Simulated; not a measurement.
# Ge48SiH20: results and run times by method

The system is a slab of composition Ge48SiH20. A run at the HSE06-D3(BJ) level (69 atoms, 1×1×1 k mesh) took 1.7 min, on 8 threads of an AMD EPYC 9R45 (Zen 5). Every run below took under five minutes.

Cell: 69 atoms, edges of 11.316, 11.316 and 23.742 Å, angles of 90°. Single points, computed with an electronic-structure code. Settings: a 1×1×1 k mesh; no spin polarisation.
- PBE (plane waves to 420 eV with PAW; also forces): 6.6 s on 8 threads of an AMD EPYC 9R45 (Zen 5); gap 0.55 eV, largest force 0.271 eV/Å
- RPBE (plane waves to 420 eV with PAW; also forces): 7.3 s on 8 threads of an AMD EPYC 9R45 (Zen 5); gap 0.58 eV, largest force 0.340 eV/Å
- r²SCAN (plane waves to 500 eV with PAW; also forces): 26 s on 8 threads of an AMD EPYC 9R45 (Zen 5); gap 0.72 eV, largest force 0.341 eV/Å
- HSE06-D3(BJ) (plane waves to 420 eV with PAW): 1.7 min on 8 threads of an AMD EPYC 9R45 (Zen 5); gap 1.07 eV
- HSE06-D3(BJ) (plane waves to 420 eV with PAW): 23 s on one NVIDIA H100 GPU and 4 threads of an AMD EPYC 7R13 (Zen 3); gap 1.07 eV

No ratio to PBE is drawn for r²SCAN, HSE06-D3(BJ) (CPU) or HSE06-D3(BJ) (GPU), since the runs differ in hardware or settings. The gap is 0.52 eV wider with HSE06-D3(BJ) (CPU) than with PBE.

The HSE06-D3(BJ) (CPU) run was launched with `dft run input.yaml --threads 8 --pin off --max-ram 20480MiB --backend cpu --events-out ev --progress --plain --runs-dir out`.

Times are wall-clock times, each measured once on a host shared with other jobs, which makes it rough. Other jobs may have used the GPU too. The program was a development build of December 2026, and later builds may differ in speed. Gaps lie between the cell's highest filled and lowest empty level on the k mesh. The results hold for the settings shown, and need not be converged.
